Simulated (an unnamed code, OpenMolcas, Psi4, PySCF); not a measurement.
# How long does CCSDT(Q) take for HS?

HS has 2 atoms, and is taken here with a charge of +1 and with spin multiplicity 1. A run at the CCSDT(Q)/def2-TZVPPD level (68 basis functions) took 2.4 min in PySCF, on 1 thread of an Arm Neoverse V1.

Neighbour distances: S–H 1.35 Å. Single points, computed with the unnamed code. Hardware for each run: 1 thread of an Arm Neoverse V1.

| Method | Basis | Energy (hartree) | Correlation energy (hartree) | HOMO–LUMO gap (eV) | Notes |
| --- | --- | --- | --- | --- | --- |
| PBE | def2-TZVPPD (68 functions) | −398.12658 | – | – |  |
| revPBE | def2-TZVPPD (68 functions) | −398.23233 | – | – |  |
| r²SCAN | def2-TZVPPD (68 functions) | −398.26338 | – | – |  |
| HF | def2-TZVPPD (68 functions) | −397.67115 | – | 9.71 |  |
| B3LYP | def2-TZVPPD (68 functions) | −398.32447 | – | 1.13 |  |
| HSE06 | def2-TZVPPD (68 functions) | −398.15172 | – | 0.85 |  |
| ωB97M-V | def2-TZVPPD (68 functions) | −398.28619 | – | 6.55 |  |
| PBE-QIDH | def2-TZVPPD (68 functions) | −398.07425 | – | – | 5 frozen orbitals |
| MP2 | def2-TZVPPD (68 functions) | −397.80626 | −0.13511 | – | 5 frozen orbitals |
| RPA@PBE0 | def2-TZVPPD (68 functions) | −397.90909 | −0.24456 | – | 5 frozen orbitals |
| CCSD(T) | def2-TZVPPD (68 functions) | −397.85162 | −0.18047 | – | 5 frozen orbitals |
| full CI | cc-pVDZ (23 functions) | −397.81157 | – | – | 5 frozen orbitals |

MP2/def2-TZVPPD gives 75 % of the correlation energy of CCSD(T)/def2-TZVPPD.

The geometry is the same as above. Single points, computed with PySCF 2.14.0. Settings: def2-TZVPPD (68 functions). Hardware for each run: 1 thread of an Arm Neoverse V1.

| Method | Energy (hartree) | Correlation energy (hartree) | HOMO–LUMO gap (eV) | Wall time | Notes |
| --- | --- | --- | --- | --- | --- |
| PBE0 | −398.15914 | – | 1.66 | 2.7 s |  |
| B2PLYP | −398.18106 | – | – | 3.3 s | 5 frozen orbitals |
| CCSD(T) | −397.85162 | −0.18047 | – | 3.3 s | 5 frozen orbitals |
| CCSDT(Q) | −397.86101 | −0.18986 | – | 2.4 min | 5 frozen orbitals |

With matching settings and hardware, CCSD(T) took about as long as B2PLYP, and CCSDT(Q) about 44 times as long. CCSDT(Q) lies 9.39 millihartree below CCSD(T).

The geometry is the same as above. Single points, run with Psi4 1.11. Settings: def2-TZVPPD (68 functions). Each run used 1 thread of an Intel Xeon at 2.5 GHz (Skylake/Cascade Lake).

| Method | Energy (hartree) | Correlation energy (hartree) | HOMO–LUMO gap (eV) | Notes |
| --- | --- | --- | --- | --- |
| HF | −397.67115 | – | 9.71 | also forces |
| ωB97M-V | −398.28619 | – | 6.55 |  |
| B2PLYP | −398.18106 | – | – | 5 frozen orbitals; density fitting for correlation |
| MP2 | −397.80626 | −0.13511 | – | 5 frozen orbitals |
| MP3 | −397.83112 | −0.15997 | – | 5 frozen orbitals |
| CCSD(T) | −397.85162 | −0.18047 | – | 5 frozen orbitals |

No ratio to HF is drawn for the higher levels, since the runs differ in settings. MP2 gives 75 % of the correlation energy of CCSD(T). A busy host probably lengthened the run of CCSD(T).

The geometry is the same as above. Single points, computed with OpenMolcas 26.06.

| Method | Basis | Energy (hartree) | Correlation energy (hartree) | HOMO–LUMO gap (eV) | Hardware | Notes |
| --- | --- | --- | --- | --- | --- | --- |
| SVWN5 | def2-TZVPPD (68 functions) | −396.91066 | – | 1.27 | 1 thread, Intel Xeon 6975P-C (Granite Rapids) |  |
| r²SCAN | def2-TZVPPD (68 functions) | −398.26337 | – | 0.56 | 1 thread, Intel Xeon 6975P-C (Granite Rapids) |  |
| HF | def2-TZVPPD (68 functions) | −397.67115 | – | 9.71 | 1 thread, Intel Xeon 6975P-C (Granite Rapids) |  |
| PBE0 | def2-TZVPPD (68 functions) | −398.15914 | – | 1.66 | 1 thread, Intel Xeon 6975P-C (Granite Rapids) |  |
| B2PLYP | def2-TZVPPD (68 functions) | −398.18106 | – | – | 1 thread, Intel Xeon 6975P-C (Granite Rapids) | 5 frozen orbitals |
| MP2 | def2-TZVPPD (68 functions) | −397.80626 | −0.13511 | – | 1 thread, Intel Xeon 6975P-C (Granite Rapids) | 5 frozen orbitals |
| CISD | 3-21G (15 functions) | −395.74501 | −0.05779 | – | 1 thread, Arm Neoverse V1 | 5 frozen orbitals |
| CCSD(T) | def2-TZVPPD (68 functions) | −397.85162 | −0.18047 | – | 1 thread, Intel Xeon 6975P-C (Granite Rapids) | 5 frozen orbitals |

MP2/def2-TZVPPD gives 75 % of the correlation energy of CCSD(T)/def2-TZVPPD.

The CCSDT(Q)/def2-TZVPPD run was launched with `OMP_NUM_THREADS=1 python job.py`.

Each time is the wall time of a single run on a host shared with other jobs, which makes it rough. The unnamed code was a development build of December 2026. Results belong to these settings; their convergence is not shown here.
